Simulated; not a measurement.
# LaTe2 at 4 levels of theory: results, times and hardware

The system is a crystal of composition LaTe2. A run at the HSE06 level (6 atoms, 4×4×2 k mesh) needed 75 s, on 4 threads of an Arm Neoverse V1.

Cell: 6 atoms, space group P4/nmm, edges of 4.581, 4.581 and 9.262 Å, angles of 90°, 32.39 Å³ per atom. Single points with forces and stress, run with an electronic-structure code. Settings: no spin polarisation.
- PBE (plane waves to 420 eV with PAW; 6×6×4 mesh; also bands on a path): 6.9 s on 4 threads of an Intel Xeon Platinum 8488C (Sapphire Rapids); no gap, pressure −0.2 GPa, largest force 0.026 eV/Å
- PBEsol (plane waves to 420 eV with PAW; 4×4×2 mesh): 2.7 s on 4 threads of an Arm Neoverse V1; no gap, pressure −2.9 GPa, largest force 0.054 eV/Å
- r²SCAN (plane waves to 500 eV with PAW; 6×6×4 mesh; also bands on a path): 7.8 s on 4 threads of an Intel Xeon Platinum 8488C (Sapphire Rapids); no gap, pressure 0.0 GPa, largest force 0.001 eV/Å
- HSE06 (plane waves to 420 eV with PAW; 4×4×2 mesh): 75 s on 4 threads of an Arm Neoverse V1; no gap, pressure −1.1 GPa, largest force 0.025 eV/Å

On like hardware and at like settings, HSE06 took about 28 times as long as PBEsol. No ratio to PBEsol is drawn for r²SCAN, since the runs differ in hardware and settings.

Starting cell: 6 atoms, space group P4/nmm, edges of 4.575, 4.575 and 9.256 Å, angles of 90°, 32.29 Å³ per atom. Relaxation of cell and atoms, computed with an electronic-structure code. Settings: plane waves to 500 eV with PAW; a 6×6×4 k mesh; no spin polarisation. r²SCAN took 21 s on 4 threads of an Intel Xeon Platinum 8488C (Sapphire Rapids). Result: relaxed volume 32.39 Å³/atom, no gap.

Starting cell: 6 atoms, space group P4/nmm, edges of 4.548, 4.548 and 9.300 Å, angles of 90°, 32.06 Å³ per atom. Relaxation at fixed volume, computed with an electronic-structure code. Settings: plane waves to 420 eV with PAW; a 6×6×4 k mesh; no spin polarisation. HSE06 took 11 min on 4 threads of an Arm Neoverse V1. Result: no gap.

The HSE06 (single point) run was launched with `dft run input.yaml --threads 4 --pin off --max-ram 4608MiB --backend cpu --events-out ev --progress --plain --runs-dir out`.

Times are wall-clock times, each measured once on a shared host, where other jobs can slow it. The times of the program are those of a development build of December 2026. Results belong to these settings; their convergence is not shown here.
